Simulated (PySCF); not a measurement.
# How long does MP2 take for CH8B2NP?

CH8B2NP (SMILES BPBNC) has 13 atoms, and is taken here as neutral and with spin multiplicity 1. A run at the MP2/def2-SVP level (114 basis functions) needed 55 s in PySCF, on 1 thread of an Intel Xeon at 2.7 GHz. Every run below took under five minutes.

Neighbour distances include: B–P 1.81 to 1.87 Å, C–N 1.44 Å, B–N 1.38 Å, P–H 1.38 Å. Single points, run with PySCF 2.14.0. Each run used 1 thread of an Intel Xeon at 2.7 GHz.

| Method | Basis | Energy (hartree) | Correlation energy (hartree) | HOMO–LUMO gap (eV) | Dipole (D) | Wall time | Notes |
| --- | --- | --- | --- | --- | --- | --- | --- |
| HF | def2-SVP (114 functions) | −486.88992 | – | 11.27 | 2.15 | 27 s | also forces |
| B3LYP | 6-31G* (95 functions) | −488.75347 | – | 5.25 | 2.35 | 73 s | Cartesian functions; also forces |
| PBE0 | def2-SVP (114 functions) | −488.21140 | – | 5.52 | 2.37 | 92 s | also forces |
| B2PLYP | pcseg-1 (114 functions) | −488.38009 | – | – | – | 63 s | 9 frozen orbitals |
| MP2 | def2-SVP (114 functions) | −487.49504 | −0.60512 | – | – | 55 s | 9 frozen orbitals; also forces |

No ratio to HF/def2-SVP is drawn for the higher levels, because of different settings or possibly different loads on the hosts.

The MP2/def2-SVP run was launched with `OMP_NUM_THREADS=1 python run.py`.

Times are wall-clock times, each measured once on a shared host, where other jobs can slow it. The results hold for the settings shown, and need not be converged.
